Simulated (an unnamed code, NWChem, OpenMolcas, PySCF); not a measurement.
How long does CCSD(T) take for C2H5FOSi?

C2H5FOSi has 10 atoms, and is taken here with a charge of +1 and with spin multiplicity 2. A run at the CCSD(T)/def2-SVP level (99 basis functions) took 79 s in the unnamed code, on 1 thread of an AMD EPYC 9R45 (Zen 5).

Neighbour distances include: Si–O 1.67 Å, Si–C 1.90 to 2.29 Å, C–F 1.38 Å, C–O 1.44 Å. Single points, run with the unnamed code. Settings: def2-SVP (99 functions); unrestricted. Hardware for each run: 1 thread of an AMD EPYC 9R45 (Zen 5).

Method     Energy (hartree)  Correlation energy (hartree)  Wall time  Notes
PBE        −542.68971        –                             8.4 s
SVWN5      −540.06140        –                             4.2 s
r²SCAN     −542.95412        –                             16 s
HF         −541.21723        –                             8.4 s
B3LYP      −543.12216        –                             13 s
CAM-B3LYP  −543.00599        –                             14 s
PBE0       −542.71089        –                             9.3 s
B2PLYP     −542.73057        –                             22 s       9 frozen orbitals
MP2        −541.89875        −0.68152                      5.4 s      9 frozen orbitals
CCSD(T)    −541.98041        −0.76318                      79 s       9 frozen orbitals

No ratio to PBE is drawn for the higher levels, because of different settings or searches for a lower state. MP2 gives 89 % of the correlation energy of CCSD(T). The T1 diagnostic reaches 0.053, so coupled cluster is less dependable here than usual.

The geometry is the same as above. Single points, run with OpenMolcas 26.06. Settings: def2-SVP (99 functions); unrestricted. Each one ran with 1 thread of an Intel Xeon Platinum 8259CL (Cascade Lake).

Method  Energy (hartree)
PBE     −542.68971
r²SCAN  −542.95412
HF      −541.21723
PBE0    −542.71089

The geometry is the same as above. Single points, run with NWChem 7.3.0. Settings: unrestricted.

Method  Basis                    Energy (hartree)  Correlation energy (hartree)  Hardware                         Notes
PBE     def2-SVP (99 functions)  −542.68971        –                             1 thread, AMD EPYC 7R43 (Zen 3)
B3LYP   6-31G* (89 functions)    −543.39076        –                             1 thread, AMD EPYC 9R45 (Zen 5)  Cartesian functions
MP2     def2-SVP (99 functions)  −541.91352        −0.71507                      1 thread, AMD EPYC 7R43 (Zen 3)  9 frozen orbitals

No ratio to PBE/def2-SVP is drawn for B3LYP/6-31G* or MP2/def2-SVP, since the runs differ in hardware or settings.

The geometry is the same as above. Single points, computed with PySCF 2.14.0. Settings: def2-SVP (99 functions); unrestricted. Hardware for each run: 1 thread of an Arm Neoverse V2.

Method  Energy (hartree)
PBE     −542.68971
r²SCAN  −542.95411
PBE0    −542.71089

The CCSD(T)/def2-SVP run was launched with:
    dft run input.yaml --threads 1 --pin off --max-ram 3480MiB --events-out events.jsonl --progress --plain --runs-dir runs

Each time is the wall time of a single run on a host shared with other jobs, which makes it rough. The unnamed code was a development build of December 2026, and later builds may differ in speed. Unless noted, its times include a search for a lower state from other starts. Results belong to these settings; their convergence is not shown here.
